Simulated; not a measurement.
# The cost of calculations on In12As12

The system is a slab of composition In12As12. A run at the HSE06 level (24 atoms, 4×4×1 k mesh) took 85 s, on one NVIDIA H100 GPU and 4 threads of an AMD EPYC 7R13 (Zen 3).

Cell: 24 atoms, edges of 7.049, 7.444 and 24.744 Å, angles of 90°. Single points, run with an electronic-structure code. Settings: plane waves to 420 eV with PAW (an earlier set); no spin polarisation. Hardware for each run: one NVIDIA H100 GPU and 4 threads of an AMD EPYC 7R13 (Zen 3).

| Method | k mesh | Gap (eV) | Largest force (eV/Å) | Wall time | Notes |
| --- | --- | --- | --- | --- | --- |
| PBEsol | 6×6×1 | 0.72 | 0.006 | 9.3 s | also forces |
| HSE06 | 4×4×1 | 1.36 | – | 85 s |  |

No ratio is drawn from the two times, since the runs differ in settings. A busy host probably lengthened the run of HSE06.

Another structure of this composition, at the start: 24 atoms, edges of 7.043, 7.438 and 24.735 Å, angles of 90°. Relaxation of the atoms, computed with an electronic-structure code. Settings: plane waves to 500 eV with PAW (an earlier set); a 4×4×1 k mesh; no spin polarisation. r²SCAN+rVV10 took 11 min on 4 threads of an Intel Xeon 6975P-C (Granite Rapids). Result: gap 1.07 eV.

The r²SCAN+rVV10 run was launched with `dft run input.yaml --threads 4 --pin off --max-ram 11264MiB --backend cpu --events-out ev --progress --plain --runs-dir out`.

Each time is the wall time of a single run on a host shared with other jobs, which makes it rough. Other jobs may have used the GPU too. The times of the program are those of a development build of December 2026. Gaps lie between the cell's highest filled and lowest empty level on the k mesh. The results hold for the settings shown, and need not be converged.
